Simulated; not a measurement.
# How long does r²SCAN take for Co3Zn?

The system is a crystal of composition Co3Zn. A relaxation of cell and atoms at the r²SCAN level (4 atoms, 18×18×18 k mesh) needed 17 min, on 4 threads of an Arm Neoverse N1.

Starting cell: 4 atoms, space group I4/mmm, edges of 4.384 Å, angles of 131.9°, 131.9° and 70.3°, 11.42 Å³ per atom. Relaxations of cell and atoms, computed with an electronic-structure code. Further output: populations. Settings: an 18×18×18 k mesh; spin-polarised.
- PBE (plane waves to 420 eV with PAW): 14 min on 1 thread of an Arm Neoverse V2; relaxed volume 11.52 Å³/atom, no gap, net moment 4.59 μB
- r²SCAN (plane waves to 500 eV with PAW): 17 min on 4 threads of an Arm Neoverse N1; relaxed volume 11.37 Å³/atom, no gap, net moment 5.11 μB

No cost ratio is given, since the runs differ in hardware and settings.

The r²SCAN run was launched with `dft run input.yaml --threads 4 --pin off --max-ram 8192MiB --backend cpu --events-out ev --progress --plain --runs-dir out`.

Times are wall-clock times, each measured once on a shared host, where other jobs can slow it. The program was a development build of December 2026, and later builds may differ in speed. With spin, its times can include a search for a lower state. Some runs may not have reached the lowest state. Results belong to these settings; their convergence is not shown here.
